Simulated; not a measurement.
The cost of calculations on C4H3NO

C4H3NO (SMILES C=C(C#N)C=O) has 9 atoms, and is taken here as neutral and with spin multiplicity 3, which need not be its ground state. A run at the PBE0/def2-TZVPD level (252 basis functions) finished in 17 s, on 2 threads of an Intel Xeon. Every run below took under a minute.

Neighbour distances: C–O 1.21 Å, C–N 1.17 Å, C–C 1.35 to 1.51 Å, C–H 1.09 to 1.12 Å. Single point, run with an electronic-structure code. Settings: def2-TZVPD (252 functions); unrestricted. PBE0 took 17 s on 2 threads of an Intel Xeon. Result: energy −283.81772 hartree.

Another geometry was used too. Neighbour distances: C–O 1.20 Å, C–N 1.15 Å, C–C 1.34 to 1.49 Å, C–H 1.08 to 1.10 Å. Single point, run with an electronic-structure code. Settings: def2-SVP (99 functions); unrestricted; no search from other starts. r²SCAN-D4 took 2.5 s on 2 threads of an Intel Xeon. Result: energy −283.66954 hartree.

The PBE0/def2-TZVPD run was launched with:
    dft run input.yaml --threads 2 --pin off --max-ram 4350MiB --events-out events.jsonl --progress --plain --runs-dir runs

Times are wall-clock times, each measured once on a shared host, where other jobs can slow it. The program was a development build of December 2026, and later builds may differ in speed. Unless noted, its times include a search for a lower state from other starts. The results hold for the settings shown, and need not be converged.
